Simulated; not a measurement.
What PBE and HSE06 cost for Ge3Si

The system is a periodic cell of composition Ge3Si. A run at the HSE06 level (64 atoms, 1×1×1 k mesh) finished in 36 s, on one NVIDIA GB300 GPU and 8 threads of an Arm Neoverse V2. Every run below took under a minute.

Cell: 64 atoms, space group P1, edges of 11.210 Å, angles of 90°, 22.01 Å³ per atom. Single points with forces, populations and analysis of states, run with an electronic-structure code. Settings: a 1×1×1 k mesh; no spin polarisation. Hardware for each run: one NVIDIA GB300 GPU and 8 threads of an Arm Neoverse V2.

Method  Basis        Gap (eV)  Largest force (eV/Å)  Wall time
PBE     PAW, 420 eV  0.31      0.094                 2.9 s
r²SCAN  PAW, 500 eV  0.59      0.083                 5.2 s
HSE06   PAW, 420 eV  1.03      0.081                 36 s

No ratio to PBE is drawn for r²SCAN or HSE06, because of different settings or a GPU on a shared host. From PBE to HSE06 the gap goes from 0.31 to 1.03 eV.

The HSE06 run was launched with:
    dft run in.yaml --threads 8 --pin off --max-ram 118750MiB --runs-dir r --events-out ev --progress --plain --backend cuda --devices 0,

Times are wall-clock times, each measured once on a host shared with other jobs, which makes it rough. Other jobs may have used the GPU too. The program was a development build of December 2026, and later builds may differ in speed. Gaps are read on the k mesh, which can miss the band edges. Results belong to these settings; their convergence is not shown here.
